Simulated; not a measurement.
# What PBE and CCSD(T) cost for C2H7BOS

C2H7BOS has 12 atoms, and is taken here as neutral and with spin multiplicity 1. A run at the CCSD(T)/def2-TZVPP level (264 basis functions) finished in 76 s, on 8 threads of an Arm Neoverse V2. Every run below took under five minutes.

Neighbour distances include: B–S 1.74 Å, C–O 1.43 Å, B–O 1.51 Å, B–C 1.55 Å. The geometry comes from a search for a transition state. Single points, computed with an electronic-structure code. Each one ran with 8 threads of an Arm Neoverse V2.

| Method | Basis | Energy (hartree) | Correlation energy (hartree) | HOMO–LUMO gap (eV) | Wall time | Notes |
| --- | --- | --- | --- | --- | --- | --- |
| LDA | def2-TZVPP (264 functions) | −575.84594 | – | – | 0.75 s |  |
| PBE-D4 | def2-TZVPP (264 functions) | −578.39541 | – | – | 1.1 s |  |
| B97M-V | def2-TZVPP (264 functions) | −578.67996 | – | – | 4.3 s |  |
| r²SCAN-D4 | def2-TZVPP (264 functions) | −578.66323 | – | – | 2.2 s |  |
| HF | STO-3G (36 functions) | −570.25517 | – | – | 0.10 s |  |
| B3LYP-D4 | def2-TZVPP (264 functions) | −578.83169 | – | – | 1.4 s |  |
| PBE0-D4 | def2-TZVPP (264 functions) | −578.44353 | – | 6.74 | 1.6 s |  |
| ωB97M-V | def2-TZVPP (264 functions) | −578.68168 | – | – | 3.9 s |  |
| B2PLYP | def2-TZVPP (264 functions) | −578.50942 | – | – | 2.8 s | 9 frozen orbitals |
| MP2 | def2-QZVPP (508 functions) | −577.94130 | −0.95154 | – | 12 s | 9 frozen orbitals |
| RPA@PBE | def2-TZVPP (264 functions) | −578.37416 | −1.46078 | – | 2.7 s | 9 frozen orbitals |
| CCSD(T) | def2-TZVPP (264 functions) | −577.94185 | −0.97142 | – | 76 s | 9 frozen orbitals |

On like hardware and at like settings, B2PLYP/def2-TZVPP took about 2.6 times as long as PBE-D4/def2-TZVPP, RPA@PBE/def2-TZVPP about 2.5 times and CCSD(T)/def2-TZVPP about 69 times. No ratio to PBE-D4/def2-TZVPP is drawn for MP2/def2-QZVPP, since the runs differ in settings.

The CCSD(T)/def2-TZVPP run was launched with `dft run in.yaml --threads 8 --pin off --events-out ev --progress --plain --max-ram 19148MiB`.

Each time is the wall time of a single run on a shared host, where other jobs can slow it. The times of the program are those of a development build of December 2026. Unless noted, its times include a search for a lower state from other starts. Results belong to these settings; their convergence is not shown here.
